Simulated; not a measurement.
# Li3SbN2: results and run times by method

The system is a crystal of composition Li3SbN2. A relaxation of cell and atoms at the r²SCAN+rVV10 level (6 atoms, 8×8×8 k mesh) took 1.7 min, on 2 threads of an Arm Neoverse V1.

Starting cell: 6 atoms, space group Immm, edges of 5.799 Å, angles of 141.8°, 118.1° and 75.1°, 17.35 Å³ per atom. Relaxation of cell and atoms, computed with an electronic-structure code. Settings: plane waves to 500 eV with PAW; an 8×8×8 k mesh; no spin polarisation. r²SCAN+rVV10 took 1.7 min on 2 threads of an Arm Neoverse V1. Result: relaxed volume 18.05 Å³/atom, no gap.

Starting cell: 6 atoms, space group Immm, edges of 5.890 Å, angles of 147.1°, 135.2° and 56.6°, 12.91 Å³ per atom. Relaxation of cell and atoms, computed with an electronic-structure code. Further output: fields on a grid. Settings: plane waves to 420 eV with PAW; an 8×8×8 k mesh; no spin polarisation. PBEsol took 2.7 min on 2 threads of an Arm Neoverse V1. Result: relaxed volume 17.35 Å³/atom, no gap.

The r²SCAN+rVV10 run was launched with `dft run input.yaml --threads 2 --pin off --max-ram 2211MiB --backend cpu --events-out ev --progress --plain --runs-dir out`.

Times are wall-clock times, each measured once on a shared host, where other jobs can slow it. The times of the program are those of a development build of December 2026. Results belong to these settings; their convergence is not shown here.
